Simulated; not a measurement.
# BSiN2H3 at 2 levels of theory: results, times and hardware

BSiN2H3 (SMILES B=N[SiH]=N) has 7 atoms, and is taken here as neutral and with spin multiplicity 1. A run at the r²SCAN-D4/def2-SVP level (75 basis functions) finished in 5.8 s, on 1 thread of an Intel Xeon at 2.5 GHz (Skylake/Cascade Lake).

Neighbour distances include: Si–N 1.61 to 1.70 Å, B–N 1.25 Å, Si–H 1.46 Å, N–H 1.01 Å. Single points, computed with an electronic-structure code. Hardware for each run: 1 thread of an Intel Xeon at 2.5 GHz (Skylake/Cascade Lake).

| Method | Basis | Energy (hartree) | Wall time | Notes |
| --- | --- | --- | --- | --- |
| r²SCAN-D4 | def2-SVP (75 functions) | −425.34868 | 5.8 s | no search from other starts |
| HF | STO-3G (27 functions) | −419.13933 | 1.1 s |  |

No cost ratio is given, since the runs differ in settings. A busy host probably lengthened the run of r²SCAN-D4/def2-SVP.

The r²SCAN-D4/def2-SVP run was launched with `dft run input.yaml --threads 1 --pin off --max-ram 2610MiB --events-out events.jsonl --progress --plain --runs-dir runs`.

Each time is the wall time of a single run on a host shared with other jobs, which makes it rough. The times of the program are those of a development build of December 2026. Unless noted, its times include a search for a lower state from other starts. The results hold for the settings shown, and need not be converged.
